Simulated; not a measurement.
# What r²SCAN and CCSD(T) cost for CH2BrClSi

CH2BrClSi (SMILES Cl[Si]CBr) has 6 atoms, and is taken here as neutral and with spin multiplicity 1. A run at the CCSD(T)/def2-TZVP level (165 basis functions) needed 15 s, on 2 threads of an Intel Xeon 6975P-C (Granite Rapids). Every run below took under a minute.

Neighbour distances: C–Br 1.94 Å, Si–Cl 2.11 Å, Si–C 1.92 Å, C–H 1.10 Å. Single points, run with an electronic-structure code. Hardware for each run: 2 threads of an Intel Xeon 6975P-C (Granite Rapids).
- PBE0 (def2-TZVPD, 201 functions; also forces): 4.2 s; energy −3362.58542 hartree, HOMO–LUMO gap 4.25 eV, dipole 0.64 D
- CCSD(T) (def2-TZVP, 165 functions; 20 frozen orbitals): 15 s; energy −3360.72106 hartree, correlation energy −0.79637 hartree

No cost ratio is given, since the runs differ in settings.

Another geometry was used too. Neighbour distances: C–Br 1.97 Å, Si–Cl 2.07 Å, Si–C 1.94 Å, C–H 1.09 Å. Single point, run with an electronic-structure code. Settings: def2-SVP (92 functions); no search from other starts. r²SCAN-D4 took 0.82 s on 2 threads of an Intel Xeon 6975P-C (Granite Rapids). Result: energy −3362.49582 hartree, HOMO–LUMO gap 2.57 eV.

The CCSD(T)/def2-TZVP run was launched with `dft run input.yaml --threads 2 --pin off --max-ram 4350MiB --events-out events.jsonl --progress --plain --runs-dir runs`.

Times are wall-clock times, each measured once on a shared host, where other jobs can slow it. The program was a development build of December 2026, and later builds may differ in speed. Unless noted, its times include a search for a lower state from other starts. The results hold for the settings shown, and need not be converged.
